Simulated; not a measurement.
# MgSiH2O: results and run times by method

MgSiH2O (SMILES [O]1[MgH-][SiH+]1) has 5 atoms, and is taken here as neutral and with spin multiplicity 1. A run at the r²SCAN-D4/def2-SVP level (60 basis functions) finished in 1.4 s, on 1 thread of an Arm Neoverse V2. Every run below took under ten seconds.

Neighbour distances include: Mg–Si 2.48 Å, Si–O 1.57 Å, Mg–O 1.89 Å, Si–H 1.51 Å. Single points, run with an electronic-structure code. Hardware for each run: 1 thread of an Arm Neoverse V2.

| Method | Basis | Energy (hartree) | Wall time | Notes |
| --- | --- | --- | --- | --- |
| r²SCAN-D4 | def2-SVP (60 functions) | −565.67980 | 1.4 s | no search from other starts |
| HF | STO-3G (25 functions) | −557.67347 | 0.10 s |  |

No cost ratio is given, since the runs differ in settings.

The r²SCAN-D4/def2-SVP run was launched with `dft run input.yaml --threads 1 --pin off --max-ram 2610MiB --events-out events.jsonl --progress --plain --runs-dir runs`.

Times are wall-clock times, each measured once on a host shared with other jobs, which makes it rough. The program was a development build of December 2026, and later builds may differ in speed. Unless noted, its times include a search for a lower state from other starts. The results hold for the settings shown, and need not be converged.
